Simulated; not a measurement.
# How long does r²SCAN take for BCl3?

The system is a crystal of composition BCl3. A relaxation of cell and atoms at the r²SCAN+rVV10 level (4 atoms, 6×6×6 k mesh) took 13 s, on 2 threads of an Arm Neoverse V2.

Starting cell: 4 atoms, space group Fm-3m, edges of 4.603 Å, angles of 60°, 17.24 Å³ per atom. Relaxation of cell and atoms, run with an electronic-structure code. Settings: plane waves to 500 eV with PAW; a 6×6×6 k mesh; no spin polarisation. r²SCAN+rVV10 took 13 s on 2 threads of an Arm Neoverse V2. Result: relaxed volume 18.82 Å³/atom, no gap.

Starting cell: 4 atoms, space group Fm-3m, edges of 5.469 Å, angles of 60°, 28.92 Å³ per atom. Relaxation of cell and atoms, run with an electronic-structure code. Settings: plane waves to 420 eV with PAW; a 3×3×3 k mesh; no spin polarisation. PBE took 6.4 s on 1 thread of an Intel Xeon Platinum 8375C (Ice Lake). Result: relaxed volume 19.50 Å³/atom, no gap.

The r²SCAN+rVV10 run was launched with `dft run input.yaml --threads 2 --pin off --max-ram 2211MiB --backend cpu --events-out ev --progress --plain --runs-dir out`.

Each time is the wall time of a single run on a shared host, where other jobs can slow it. The times of the program are those of a development build of December 2026. The 3×3×3 mesh is coarse, and a denser one would cost more. The results hold for the settings shown, and need not be converged.
